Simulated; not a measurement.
# How long does CCSD(T) take for C3H4Si?

C3H4Si has 8 atoms, and is taken here as neutral and with spin multiplicity 1. A run at the CCSD(T)/def2-TZVPP level (191 basis functions) took 42 s, on 2 threads of an Arm Neoverse V2.

Neighbour distances: Si–C 1.88 to 2.04 Å, C–C 1.29 to 1.42 Å, C–H 1.09 Å, H–H 0.75 Å. No bond of normal length joins C3H2Si and H2, which come within 2.92 Å. Single points, run with an electronic-structure code. Settings: def2-TZVPP (191 functions). Each one ran with 2 threads of an Arm Neoverse V2.
- PBE-D4: 1.9 s; energy −405.79707 hartree
- r²SCAN-D4: 4.1 s; energy −405.99460 hartree
- B3LYP-D4: 2.2 s; energy −406.12802 hartree
- PBE0-D4: 2.4 s; energy −405.82828 hartree, HOMO–LUMO gap 4.75 eV
- ωB97M-V: 8.0 s; energy −406.02657 hartree
- CCSD(T) (8 frozen orbitals): 42 s; energy −405.38698 hartree, correlation energy −0.65167 hartree

With matching settings and hardware, r²SCAN-D4 took about 2.2 times as long as PBE-D4, ωB97M-V about 4.3 times and CCSD(T) about 22 times.

The CCSD(T) run was launched with `dft run in.yaml --threads 2 --pin off --events-out ev --progress --plain --max-ram 4352MiB`.

Times are wall-clock times, each measured once on a host shared with other jobs, which makes it rough. The times of the program are those of a development build of December 2026. Unless noted, its times include a search for a lower state from other starts. Results belong to these settings; their convergence is not shown here.
